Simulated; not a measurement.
# What r²SCAN and CCSD(T) cost for CHNSi2

CHNSi2 has 5 atoms, and is taken here as neutral and with spin multiplicity 1. A run at the CCSD(T)/def2-TZVPP level (160 basis functions) needed 18 s, on 1 thread of an Intel Xeon 6975P-C (Granite Rapids). Every run below took under a minute.

Neighbour distances include: Si–Si 2.33 Å, Si–N 1.74 Å, Si–C 1.85 to 2.32 Å, C–N 1.32 Å. Single points, run with an electronic-structure code. Each run used 1 thread of an Intel Xeon 6975P-C (Granite Rapids).
- r²SCAN-D4 (def2-SVP, 69 functions; no search from other starts): 0.93 s; energy −671.96760 hartree, HOMO–LUMO gap 1.69 eV
- HF (STO-3G, 29 functions): 0.12 s; energy −662.78323 hartree

No ratio is drawn from the two times, since the runs differ in settings.

Another geometry was used too. Neighbour distances include: Si–Si 2.36 Å, Si–N 1.79 Å, Si–C 1.84 to 2.24 Å, C–N 1.34 Å. Single point, run with an electronic-structure code. Settings: def2-TZVPP (160 functions). CCSD(T) (12 frozen orbitals) took 18 s on 1 thread of an Intel Xeon 6975P-C (Granite Rapids). Result: energy −671.31040 hartree, correlation energy −0.61725 hartree.

The CCSD(T)/def2-TZVPP run was launched with `dft run input.yaml --threads 1 --pin off --max-ram 2610MiB --events-out events.jsonl --progress --plain --runs-dir runs`.

Each time is the wall time of a single run on a shared host, where other jobs can slow it. The times of the program are those of a development build of December 2026. Unless noted, its times include a search for a lower state from other starts. Results belong to these settings; their convergence is not shown here.
